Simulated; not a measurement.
# The cost of calculations on Si3As4

The system is a crystal of composition Si3As4. A relaxation of cell and atoms at the r²SCAN+rVV10 level (7 atoms, 10×10×10 k mesh) finished in 5.2 min, on 4 threads of an Arm Neoverse V2.

Starting cell: 7 atoms, space group Immm, edges of 11.540 Å, angles of 162.5°, 162.5° and 24.8°, 19.84 Å³ per atom. Relaxation of cell and atoms, run with an electronic-structure code. Further output: fields on a grid. Settings: plane waves to 500 eV with PAW; a 10×10×10 k mesh; no spin polarisation. r²SCAN+rVV10 took 5.2 min on 4 threads of an Arm Neoverse V2. Result: relaxed volume 20.67 Å³/atom, no gap.

Starting cell: 7 atoms, space group Immm, edges of 9.009 Å, angles of 155.5°, 154.2° and 35.8°, 18.80 Å³ per atom. Relaxation of cell and atoms, computed with an electronic-structure code. Settings: plane waves to 420 eV with PAW; a 6×6×6 k mesh; no spin polarisation. PBE took 4.5 min on 1 thread of an Intel Xeon Platinum 8375C (Ice Lake). Result: relaxed volume 20.82 Å³/atom, no gap.

The r²SCAN+rVV10 run was launched with `dft run input.yaml --threads 4 --pin off --max-ram 4608MiB --backend cpu --events-out ev --progress --plain --runs-dir out`.

Times are wall-clock times, each measured once on a shared host, where other jobs can slow it. The times of the program are those of a development build of December 2026. Results belong to these settings; their convergence is not shown here.
